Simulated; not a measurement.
# What HF and r²SCAN cost for CGaOSi

CGaOSi (SMILES [O]1[C]2=[Si][Ga]12) has 4 atoms, and is taken here as neutral and with spin multiplicity 2. A run at the r²SCAN-D4/def2-SVP level (78 basis functions) took 3.6 s, on 1 thread of an Intel Xeon Platinum 8375C (Ice Lake). Every run below took under a minute.

Neighbour distances include: Ga–Si 2.81 Å, Ga–O 1.99 Å, Ga–C 2.38 Å, Si–C 1.77 Å. Single points, run with an electronic-structure code. Settings: unrestricted. Hardware for each run: 1 thread of an Intel Xeon Platinum 8375C (Ice Lake).

| Method | Basis | Energy (hartree) | Wall time | Notes |
| --- | --- | --- | --- | --- |
| r²SCAN-D4 | def2-SVP (78 functions) | −2327.08239 | 3.6 s | no search from other starts |
| HF | STO-3G (37 functions) | −2297.72806 | 11 s |  |

No cost ratio is given, since the runs differ in settings. ⟨S²⟩ of the unrestricted determinant reaches 2.29, against 0.75 for a pure spin state.

The r²SCAN-D4/def2-SVP run was launched with `dft run input.yaml --threads 1 --pin off --max-ram 2610MiB --events-out events.jsonl --progress --plain --runs-dir runs`.

Times are wall-clock times, each measured once on a shared host, where other jobs can slow it. The times of the program are those of a development build of December 2026. Unless noted, its times include a search for a lower state from other starts. The results hold for the settings shown, and need not be converged.
